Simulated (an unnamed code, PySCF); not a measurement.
# C4H7BF2O at 3 levels of theory: results, times and hardware

C4H7BF2O (SMILES C=C(C)B(F)OCF) has 15 atoms, and is taken here as neutral and with spin multiplicity 1. An NMR calculation at the PBE0/pcSseg-1 level (171 basis functions) finished in PySCF, on 1 thread of an Intel Xeon 6975P-C (Granite Rapids).

Neighbour distances include: C–F 1.37 Å, C–O 1.38 Å, B–F 1.34 Å, B–O 1.35 Å. Single points, computed with the unnamed code. Hardware for each run: 4 threads of an Arm Neoverse N1.
- r²SCAN-D4 (def2-SVP, 147 functions; no search from other starts): 3.3 s; energy −455.91152 hartree
- HF (STO-3G, 47 functions): 0.28 s; energy −448.07929 hartree

No ratio is drawn from the two times, since the runs differ in settings.

Another geometry was used too. Neighbour distances include: C–F 1.37 Å, B–F 1.34 Å, C–O 1.38 Å, B–O 1.35 Å. NMR calculation with field gradients and fields on a grid, computed with PySCF 2.14.0 (with in-house routines). Settings: pcSseg-1 (171 functions); density fitting; PBE0 on 1 thread of an Intel Xeon 6975P-C (Granite Rapids). Result: mean C shielding 83.1 ppm, mean H shielding 27.26 ppm, HOMO–LUMO gap 6.81 eV.

The r²SCAN-D4/def2-SVP run was launched with `dft run input.yaml --threads 4 --pin off --max-ram 7830MiB --events-out events.jsonl --progress --plain --runs-dir runs`.

Each time is the wall time of a single run on a shared host, where other jobs can slow it. The unnamed code was a development build of December 2026, and later builds may differ in speed. Unless noted, its times include a search for a lower state from other starts. Results belong to these settings; their convergence is not shown here.
